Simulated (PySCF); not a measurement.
# YbHO2 at 2 levels of theory: results, times and hardware

YbHO2 has 4 atoms, and is taken here with a charge of −1 and with spin multiplicity 1. A run at the r²SCAN level (64 basis functions) needed 7.6 s in PySCF, on 2 threads of an Intel Xeon Platinum 8259CL (Cascade Lake), building on an earlier run.

Neighbour distances: Yb–O 2.06 to 2.21 Å, O–H 0.96 Å. Single points with forces, computed with PySCF 2.14.0. Settings: Yb lcecp-0-SVP with ECP60, O def2-SVP, H def2-SVP (64 functions); density fitting; 14 f electrons in the core, outside the multiplicity; started from an earlier run. Each run used 2 threads of an Intel Xeon Platinum 8259CL (Cascade Lake).

| Method | Energy (hartree) | HOMO–LUMO gap (eV) | Wall time |
| --- | --- | --- | --- |
| BP86 | −184.00539 | 0.73 | 6.8 s |
| r²SCAN | −183.86694 | 0.88 | 7.6 s |

No cost ratio is given, because of a start from an earlier run. The highest filled level lies above zero in at least one run, where the extra charge is then held only by the finite basis.

The r²SCAN run was launched with `OMP_NUM_THREADS=2 python run.py`.

Times are wall-clock times, each measured once on a host shared with other jobs, which makes it rough. Results belong to these settings; their convergence is not shown here.
